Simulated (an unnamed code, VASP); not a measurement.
# The cost of calculations on RbHg

The system is a crystal of composition RbHg. A relaxation of cell and atoms at the r²SCAN level (2 atoms, 10×10×10 k mesh) finished in 58 s in the unnamed code, on 1 thread of an Arm Neoverse V2.

Starting cell: 2 atoms, space group Pm-3m, edges of 4.066 Å, angles of 90°, 33.60 Å³ per atom. Relaxation of cell and atoms, run with the unnamed code. Settings: plane waves to 500 eV with PAW; a 10×10×10 k mesh; no spin polarisation. r²SCAN took 58 s on 1 thread of an Arm Neoverse V2. Result: relaxed volume 41.54 Å³/atom, no gap.

Another cell: 2 atoms, space group Pm-3m, edges of 4.148 Å, angles of 90°, 35.69 Å³ per atom. Single point with fields on a grid, computed with VASP 6.6.1. Settings: plane waves to 500 eV with PAW (Hg, Rb_sv); a 12×12×12 k mesh; no spin polarisation; LDA, with 1 MPI rank on an AMD EPYC 7R13 (Zen 3). Result: no gap, pressure 0.0 GPa.

A busy host probably lengthened the run of LDA.

The r²SCAN run was launched with `dft run input.yaml --threads 1 --pin off --max-ram 2560MiB --backend cpu --events-out ev --progress --plain --runs-dir out`.

Times are wall-clock times, each measured once on a shared host, where other jobs can slow it. The unnamed code was a development build of December 2026, and later builds may differ in speed. Results belong to these settings; their convergence is not shown here.
